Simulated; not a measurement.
# How long does CCSD(T) take for InSi6?

InSi6 has 7 atoms, and is taken here with a charge of −1 and with spin multiplicity 1. A run at the CCSD(T)/def2-SVPD level (176 basis functions) finished in 52 s, on 4 threads of an Arm Neoverse V2, building on an earlier run. Every run below took under a minute.

Neighbour distances: In–Si 2.64 to 3.16 Å, Si–Si 2.22 to 2.59 Å. Single points, run with an electronic-structure code. Settings: no search from other starts. Hardware for each run: 4 threads of an Arm Neoverse V2.

| Method | Basis | Energy (hartree) | Correlation energy (hartree) | HOMO–LUMO gap (eV) | Wall time | Notes |
| --- | --- | --- | --- | --- | --- | --- |
| LDA | def2-TZVPD (314 functions) | −1920.06760 | – | 1.43 | 5.0 s | core potential; started from an earlier run |
| PBE-D4 | def2-TZVPD (314 functions) | −1926.39918 | – | 1.42 | 10 s | core potential; started from an earlier run; also forces |
| r²SCAN-D4 | def2-TZVPD (314 functions) | −1927.14732 | – | 1.55 | 19 s | core potential; started from an earlier run |
| HF | STO-3G (81 functions) | −7396.15480 | – | 7.48 | 0.91 s |  |
| B3LYP-D4 | def2-TZVPD (314 functions) | −1927.39466 | – | 2.42 | 18 s | core potential; started from an earlier run |
| PBE0-D4 | def2-TZVPD (314 functions) | −1926.52282 | – | 2.64 | 21 s | core potential; started from an earlier run |
| ωB97X-V | def2-TZVPD (314 functions) | −1926.85566 | – | 5.91 | 33 s | core potential; started from an earlier run |
| MP2 | def2-TZVPD (314 functions) | −1923.82959 | −1.03921 | – | 16 s | 34 frozen orbitals; core potential; started from an earlier run |
| CCSD(T) | def2-SVPD (176 functions) | −1922.99339 | −0.79344 | – | 52 s | 34 frozen orbitals; core potential; started from an earlier run |

No ratio to PBE-D4/def2-TZVPD is drawn for the higher levels, since the runs differ in settings. The highest filled level lies above zero in at least one run, where the extra charge is then held only by the finite basis.

The CCSD(T)/def2-SVPD run was launched with `dft run in.yaml --threads 4 --pin off --events-out ev --progress --plain --max-ram 4787MiB`.

Each time is the wall time of a single run on a shared host, where other jobs can slow it. The program was a development build of December 2026, and later builds may differ in speed. The results hold for the settings shown, and need not be converged.
